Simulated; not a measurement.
# TaSiO3: results and run times by method

The system is a crystal of composition TaSiO3. A run at the r²SCAN level (10 atoms, 6×12×4 k mesh) finished in 38 s, on 1 thread of an Intel Xeon 6975P-C (Granite Rapids).

Cell: 10 atoms, space group Pmma, edges of 5.823, 2.793 and 9.490 Å, angles of 90°, 15.44 Å³ per atom. Single points with forces and stress, run with an electronic-structure code. Settings: a 6×12×4 k mesh; no spin polarisation. Each run used 1 thread of an Intel Xeon 6975P-C (Granite Rapids).
- PBE (plane waves to 420 eV with PAW; also bands on a path, DOS, Bader charges, populations and fields on a grid): 2.5 min; no gap, pressure 0.0 GPa, largest force 0.000 eV/Å
- r²SCAN (plane waves to 500 eV with PAW): 38 s; no gap, pressure −3.9 GPa, largest force 0.615 eV/Å

No ratio is drawn from the two times, since the runs differ in settings.

The r²SCAN run was launched with `dft run input.yaml --threads 1 --pin off --max-ram 2560MiB --backend cpu --events-out ev --progress --plain --runs-dir out`.

Times are wall-clock times, each measured once on a shared host, where other jobs can slow it. The program was a development build of December 2026, and later builds may differ in speed. The results hold for the settings shown, and need not be converged.
